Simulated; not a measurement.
# C2H6Si2 at 2 levels of theory: results, times and hardware

C2H6Si2 has 10 atoms, and is taken here as neutral and with spin multiplicity 1. A run at the r²SCAN0-D4/def2-TZVP level (172 basis functions) needed 12 s, on 1 thread of an Arm Neoverse V1. Every run below took under a minute.

Neighbour distances at the start: Si–C 1.73 to 1.91 Å, Si–H 1.47 Å, C–H 1.09 Å. Geometry optimisation, computed with an electronic-structure code. Settings: 6-31G (56 functions); unrestricted. B3LYP took 47 s on 1 thread of an Intel Xeon 6975P-C (Granite Rapids). Result: energy −658.63182 hartree, dipole 1.23 D.

Another geometry was used too. Neighbour distances: Si–C 1.47 to 1.85 Å, Si–H 1.48 Å, C–H 1.09 Å. Single point with forces, computed with an electronic-structure code. Settings: def2-TZVP (172 functions). r²SCAN0-D4 took 12 s on 1 thread of an Arm Neoverse V1. Result: energy −658.58487 hartree, dipole 1.58 D.

The r²SCAN0-D4/def2-TZVP run was launched with `dft run input.yaml --threads 1 --pin off --max-ram 2560MiB --backend cpu --events-out ev --progress --plain --runs-dir out`.

Times are wall-clock times, each measured once on a host shared with other jobs, which makes it rough. The times of the program are those of a development build of December 2026. Unless noted, its times include a search for a lower state from other starts. Results belong to these settings; their convergence is not shown here.
